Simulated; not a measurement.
# Timings for BH4SO2F: PBE, CCSD(T) and more

BH4SO2F has 9 atoms, and is taken here as neutral and with spin multiplicity 1. A run at the CCSD(T)/def2-TZVPP level (222 basis functions) finished in 65 s, on 4 threads of an Intel Xeon Platinum 8259CL (Cascade Lake). Every run below took under five minutes.

Neighbour distances include: B–S 1.85 Å, B–O 1.35 Å, S–H 1.34 Å, F–H 0.94 Å. No bond of normal length joins BH3SO2 and HF, which come within 2.02 Å. The geometry need not be a minimum. Single points, run with an electronic-structure code. Each run used 4 threads of an Intel Xeon Platinum 8259CL (Cascade Lake).

| Method | Basis | Energy (hartree) | Correlation energy (hartree) | HOMO–LUMO gap (eV) | Wall time | Notes |
| --- | --- | --- | --- | --- | --- | --- |
| LDA | def2-TZVPP (222 functions) | −672.65670 | – | – | 1.0 s |  |
| PBE-D4 | def2-TZVPP (222 functions) | −675.56652 | – | – | 1.6 s |  |
| B97M-V | def2-TZVPP (222 functions) | −675.85256 | – | – | 6.5 s |  |
| r²SCAN-D4 | def2-TZVPP (222 functions) | −675.87114 | – | – | 2.7 s |  |
| HF | STO-3G (33 functions) | −665.67898 | – | – | 0.15 s |  |
| B3LYP-D4 | def2-TZVPP (222 functions) | −676.06202 | – | – | 2.0 s |  |
| PBE0-D4 | def2-TZVPP (222 functions) | −675.60263 | – | 8.29 | 2.3 s |  |
| ωB97M-V | def2-TZVPP (222 functions) | −675.92300 | – | – | 5.5 s |  |
| B2PLYP | def2-TZVPP (222 functions) | −675.72800 | – | – | 4.2 s | 9 frozen orbitals |
| MP2 | def2-QZVPP (418 functions) | −675.13579 | −1.11778 | – | 14 s | 9 frozen orbitals |
| RPA@PBE | def2-TZVPP (222 functions) | −675.53391 | −1.59890 | – | 3.6 s | 9 frozen orbitals |
| CCSD(T) | def2-TZVPP (222 functions) | −675.08730 | −1.09330 | – | 65 s | 9 frozen orbitals |

On like hardware and at like settings, B2PLYP/def2-TZVPP took about 2.6 times as long as PBE-D4/def2-TZVPP, RPA@PBE/def2-TZVPP about 2.2 times and CCSD(T)/def2-TZVPP about 40 times. No ratio to PBE-D4/def2-TZVPP is drawn for MP2/def2-QZVPP, since the runs differ in settings.

The CCSD(T)/def2-TZVPP run was launched with `dft run in.yaml --threads 4 --pin off --events-out ev --progress --plain --max-ram 9574MiB`.

Each time is the wall time of a single run on a host shared with other jobs, which makes it rough. The times of the program are those of a development build of December 2026. Unless noted, its times include a search for a lower state from other starts. Results belong to these settings; their convergence is not shown here.
